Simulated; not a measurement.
# What LDA and CCSD(T) cost for C3H8N

C3H8N (SMILES CC(C)[NH]) has 12 atoms, and is taken here as neutral and with spin multiplicity 2. A run at the CCSD(T)/def2-TZVPP level (236 basis functions) finished in 20 min, on 4 threads of an Arm Neoverse V1.

Neighbour distances: C–N 1.44 Å, C–C 1.53 Å, N–H 1.03 Å, C–H 1.09 to 1.10 Å. Single points, computed with an electronic-structure code. Settings: unrestricted. Hardware for each run: 4 threads of an Arm Neoverse V1.

| Method | Basis | Energy (hartree) | Correlation energy (hartree) | Dipole (D) | Wall time | Notes |
| --- | --- | --- | --- | --- | --- | --- |
| LDA | def2-TZVPP (236 functions) | −172.29031 | – | – | 1.6 s |  |
| revPBE-D4 | def2-TZVPP (236 functions) | −173.86055 | – | – | 2.9 s |  |
| B97M-V | def2-TZVPP (236 functions) | −173.88339 | – | – | 11 s |  |
| r²SCAN-D4 | def2-TZVPP (236 functions) | −173.78653 | – | 1.97 | 6.5 s | also forces |
| HSE06-D4 | def2-TZVPP (236 functions) | −173.67228 | – | – | 4.5 s |  |
| PBE0-D4 | def2-TZVPP (236 functions) | −173.68340 | – | – | 4.1 s |  |
| ωB97X-V | def2-TZVPP (236 functions) | −173.83716 | – | – | 9.5 s |  |
| B2PLYP | def2-TZVPP (236 functions) | −173.72751 | – | – | 6.0 s | 4 frozen orbitals |
| MP2 | def2-QZVPP (468 functions) | −173.49423 | −0.74933 | – | 27 s | 4 frozen orbitals |
| RPA@PBE | def2-TZVPP (236 functions) | −173.89808 | −1.20439 | – | 6.0 s | 4 frozen orbitals |
| CCSD(T) | def2-TZVPP (236 functions) | −173.51785 | −0.78132 | – | 20 min | 4 frozen orbitals |

No ratio to LDA/def2-TZVPP is drawn for the higher levels, because of different settings or searches for a lower state.

The CCSD(T)/def2-TZVPP run was launched with `dft run in.yaml --threads 4 --pin off --events-out ev --progress --plain --max-ram 10444MiB`.

Each time is the wall time of a single run on a host shared with other jobs, which makes it rough. The times of the program are those of a development build of December 2026. Unless noted, its times include a search for a lower state from other starts. Results belong to these settings; their convergence is not shown here.
